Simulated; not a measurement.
# Timings for Li5: PBE, CCSD(T) and more

Li5 has 5 atoms, and is taken here with a charge of −1 and with spin multiplicity 1. A run at the CCSD(T)/def2-TZVPPD level (110 basis functions) took 3.4 s, on 4 threads of an Arm Neoverse V1, building on an earlier run.

Neighbour distances: Li–Li 2.95 to 2.99 Å. Single points, run with an electronic-structure code. Settings: no search from other starts; started from an earlier run. Each one ran with 4 threads of an Arm Neoverse V1.
- PBE (def2-TZVPD, 85 functions; also forces): 0.65 s; energy −37.46947 hartree, HOMO–LUMO gap 0.57 eV
- r²SCAN (def2-TZVPD, 85 functions): 1.2 s; energy −37.54681 hartree, HOMO–LUMO gap 0.66 eV
- HF (def2-TZVPD, 85 functions): 0.15 s; energy −37.21152 hartree, HOMO–LUMO gap 3.50 eV
- PBE0 (def2-TZVPD, 85 functions): 0.55 s; energy −37.48820 hartree, HOMO–LUMO gap 1.36 eV
- ωB97X-V (def2-TZVPD, 85 functions): 2.3 s; energy −37.54116 hartree, HOMO–LUMO gap 3.65 eV
- CCSD(T) (def2-TZVPPD, 110 functions; no frozen orbitals): 3.4 s; energy −37.50352 hartree, correlation energy −0.29035 hartree

No ratio to PBE/def2-TZVPD is drawn for the higher levels, since the runs differ in settings. The highest filled level lies above zero in at least one run, where the extra charge is then held only by the finite basis.

The CCSD(T)/def2-TZVPPD run was launched with `dft run in.yaml --threads 4 --pin off --events-out ev --progress --plain --max-ram 3916MiB`.

Times are wall-clock times, each measured once on a shared host, where other jobs can slow it. The times of the program are those of a development build of December 2026. The results hold for the settings shown, and need not be converged.
